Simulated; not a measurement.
# Timings for C7H15CuN2: PBE, CCSD(T) and more

C7H15CuN2 has 25 atoms, and is taken here as neutral and with spin multiplicity 1. A run at the CCSD(T)/def2-TZVP level (414 basis functions) needed 48 s, on one NVIDIA H100 GPU and 2 threads of an AMD EPYC 7R13 (Zen 3), building on an earlier run. Every run below took under a minute.

Neighbour distances include: Cu–N 2.01 Å, Cu–C 1.99 to 2.42 Å, C–N 1.34 to 1.44 Å, C–C 1.41 to 1.51 Å. Single points, computed with an electronic-structure code. Settings: no search from other starts. Hardware for each run: one NVIDIA H100 GPU and 2 threads of an AMD EPYC 7R13 (Zen 3).

| Method | Basis | Energy (hartree) | Correlation energy (hartree) | HOMO–LUMO gap (eV) | Dipole (D) | Wall time | Notes |
| --- | --- | --- | --- | --- | --- | --- | --- |
| PBE-D4 | def2-TZVP (414 functions) | −2025.23475 | – | 2.75 | 0.39 | 3.4 s | density fitting; started from an earlier run; also forces |
| r²SCAN-D4 | def2-TZVP (414 functions) | −2025.72932 | – | 3.04 | 0.42 | 3.4 s | density fitting; started from an earlier run; also forces |
| HF | 6-31G (138 functions) | −2021.15515 | – | 10.96 | – | 1.4 s |  |
| B3LYP-D4 | 6-31G (138 functions) | −2025.51326 | – | 4.71 | – | 1.8 s |  |
| HSE06-D4 | def2-TZVP (414 functions) | −2025.23265 | – | 3.97 | – | 2.3 s | density fitting; started from an earlier run |
| PBE0-D4 | def2-TZVP (414 functions) | −2025.25951 | – | 4.74 | – | 2.1 s | density fitting; started from an earlier run |
| PBE-QIDH | def2-TZVP (414 functions) | −2024.88887 | – | – | – | 3.0 s | 18 frozen orbitals; density fitting; started from an earlier run |
| RPA@PBE | def2-TZVP (414 functions) | −2024.74919 | −3.16215 | – | – | 5.5 s | 18 frozen orbitals; started from an earlier run |
| CCSD(T) | def2-TZVP (414 functions) | −2023.89644 | −2.16806 | – | – | 48 s | 18 frozen orbitals; started from an earlier run |

No ratio to PBE-D4/def2-TZVP is drawn for the higher levels, because of different settings or a start from an earlier run.

The CCSD(T)/def2-TZVP run was launched with `dft run in.yaml --threads 2 --pin off --events-out ev --progress --plain --max-ram 22528MiB --backend cuda --devices 0, --max-vram 18GiB`.

Each time is the wall time of a single run on a host shared with other jobs, which makes it rough. Other jobs may have used the GPU too. The program was a development build of December 2026, and later builds may differ in speed. The results hold for the settings shown, and need not be converged.
